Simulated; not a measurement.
# C3H10FNSi at 3 levels of theory: results, times and hardware

C3H10FNSi (SMILES CCN(C)[SiH2]F) has 16 atoms, and is taken here as neutral and with spin multiplicity 1. A run at the CCSD(T)/def2-SVP level (138 basis functions) finished in 19 s, on 4 threads of an Arm Neoverse V2.

Neighbour distances include: Si–F 1.63 Å, Si–N 1.71 Å, C–N 1.44 to 1.45 Å, C–C 1.52 Å. Single points, computed with an electronic-structure code. Each run used 4 threads of an Arm Neoverse V2.

| Method | Basis | Energy (hartree) | Correlation energy (hartree) | Wall time | Notes |
| --- | --- | --- | --- | --- | --- |
| MP2 | def2-TZVPP (337 functions) | −563.56983 | −1.11553 | 6.6 s | 10 frozen orbitals |
| CCSD(T) | def2-SVP (138 functions) | −563.00431 | −0.97909 | 19 s | 10 frozen orbitals |

No cost ratio is given, since the runs differ in settings.

Another geometry was used too. Neighbour distances include: Si–F 1.61 Å, Si–N 1.71 Å, C–N 1.44 to 1.45 Å, C–C 1.53 Å. Single point, run with an electronic-structure code. Settings: def2-SVP (138 functions); no search from other starts. r²SCAN-D4 took 1.6 s on 4 threads of an Arm Neoverse V2. Result: energy −564.01526 hartree.

The CCSD(T)/def2-SVP run was launched with `dft run input.yaml --threads 4 --pin off --max-ram 7830MiB --events-out events.jsonl --progress --plain --runs-dir runs`.

Times are wall-clock times, each measured once on a host shared with other jobs, which makes it rough. The times of the program are those of a development build of December 2026. Unless noted, its times include a search for a lower state from other starts. The results hold for the settings shown, and need not be converged.
